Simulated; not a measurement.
# How long does HSE06 take for Ga64O94?

The system is a supercell of composition Ga64O94 with a charge of +2 per cell. A run at the HSE06 level (158 atoms, 1×1×1 k mesh) finished in 38 s, on one NVIDIA H100 GPU and 4 threads of an AMD EPYC 7R13 (Zen 3), building on an earlier run. Every run below took under a minute.

Cell: 158 atoms, edges of 12.456, 12.333 and 11.754 Å, angles of 90°, 103.7° and 90°, 11.10 Å³ per atom. Single points with forces, computed with an electronic-structure code. Settings: a 1×1×1 k mesh; no spin polarisation. Each run used one NVIDIA H100 GPU and 4 threads of an AMD EPYC 7R13 (Zen 3).
- PBE (plane waves to 420 eV with PAW (an earlier set); started from an earlier run): 5.7 s; gap 1.66 eV, largest force 0.023 eV/Å
- r²SCAN (plane waves to 500 eV with PAW (an earlier set)): 7.6 s; gap 2.04 eV, largest force 0.265 eV/Å
- HSE06 (plane waves to 420 eV with PAW (an earlier set); started from an earlier run; also populations and analysis of states): 38 s; gap 2.67 eV, largest force 0.386 eV/Å

No ratio to PBE is drawn for r²SCAN or HSE06, since the runs differ in settings. The gap is 1.01 eV wider with HSE06 than with PBE.

Each time is the wall time of a single run on a shared host, where other jobs can slow it. Other jobs may have used the GPU too. The times of the program are those of a development build of December 2026. Gaps lie between the cell's highest filled and lowest empty level on the k mesh. Results belong to these settings; their convergence is not shown here.
